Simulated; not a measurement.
# CH3OSi: results and run times by method

CH3OSi (SMILES O[C]=[SiH2]) has 6 atoms, and is taken here as neutral and with spin multiplicity 2. A run at the CCSD(T)/def2-TZVPP level (146 basis functions) took 53 s, on 2 threads of an Arm Neoverse V1. Every run below took under a minute.

Neighbour distances: Si–C 1.69 Å, C–O 1.31 Å, Si–H 1.47 to 1.48 Å, O–H 0.97 Å. Single points, computed with an electronic-structure code. Settings: def2-TZVPP (146 functions); unrestricted. Each one ran with 2 threads of an Arm Neoverse V1.

| Method | Energy (hartree) | Correlation energy (hartree) | Wall time | Notes |
| --- | --- | --- | --- | --- |
| PBE-D4 | −404.26908 | – | 2.3 s |  |
| r²SCAN-D4 | −404.45819 | – | 6.0 s |  |
| B3LYP-D4 | −404.57233 | – | 3.3 s |  |
| PBE0-D4 | −404.29309 | – | 3.3 s |  |
| ωB97M-V | −404.47456 | – | 11 s |  |
| CCSD(T) | −403.87432 | −0.53534 | 53 s | 7 frozen orbitals |

No ratio to PBE-D4 is drawn for the higher levels, because of different settings or searches for a lower state. ⟨S²⟩ of the unrestricted determinant reaches 1.20, against 0.75 for a pure spin state. The T1 diagnostic reaches 0.055, so coupled cluster is less dependable here than usual.

The CCSD(T) run was launched with `dft run in.yaml --threads 2 --pin off --events-out ev --progress --plain --max-ram 4352MiB`.

Times are wall-clock times, each measured once on a shared host, where other jobs can slow it. The program was a development build of December 2026, and later builds may differ in speed. Unless noted, its times include a search for a lower state from other starts. Results belong to these settings; their convergence is not shown here.
